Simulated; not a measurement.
C3H8Si2: results and run times by method

C3H8Si2 (SMILES C#CC([SiH3])[SiH3]) has 13 atoms, and is taken here as neutral and with spin multiplicity 1. A run at the CCSD(T)/def2-TZVPP level (289 basis functions) finished in 3.4 min, on 4 threads of an Arm Neoverse V1.

Neighbour distances: Si–C 1.89 Å, C–C 1.20 to 1.44 Å, Si–H 1.48 to 1.49 Å, C–H 1.06 to 1.10 Å. Single points, computed with an electronic-structure code. Each run used 4 threads of an Arm Neoverse V1.

Method     Basis                       Energy (hartree)  Correlation energy (hartree)  HOMO–LUMO gap (eV)  Dipole (D)  Wall time  Notes
PBE-D4     def2-TZVPP (289 functions)  −697.63878        –                             5.58                0.52        3.2 s      also forces
r²SCAN-D4  def2-TZVPP (289 functions)  −697.97378        –                             6.16                0.54        6.5 s      also forces
B3LYP-D4   def2-TZVPP (289 functions)  −698.17281        –                             7.11                0.52        7.0 s      also forces
PBE0-D4    def2-TZVPP (289 functions)  −697.71325        –                             7.53                –           4.1 s
ωB97X-V    def2-TZVPP (289 functions)  −697.97660        –                             11.75               –           11 s
B2PLYP     def2-TZVPP (289 functions)  −697.75014        –                             –                   –           7.5 s      13 frozen orbitals
MP2        def2-QZVPP (551 functions)  −696.92641        −0.77802                      –                   –           31 s       13 frozen orbitals
CCSD(T)    def2-TZVPP (289 functions)  −696.94610        −0.82079                      –                   –           3.4 min    13 frozen orbitals

With matching settings and hardware, r²SCAN-D4/def2-TZVPP took about 2.0 times as long as PBE-D4/def2-TZVPP, and B3LYP-D4/def2-TZVPP about 2.2 times. No ratio to PBE-D4/def2-TZVPP is drawn for the other higher levels, since the runs differ in settings.

The CCSD(T)/def2-TZVPP run was launched with:
    dft run in.yaml --threads 4 --pin off --events-out ev --progress --plain --max-ram 10444MiB

Times are wall-clock times, each measured once on a shared host, where other jobs can slow it. The program was a development build of December 2026, and later builds may differ in speed. Unless noted, its times include a search for a lower state from other starts. The results hold for the settings shown, and need not be converged.
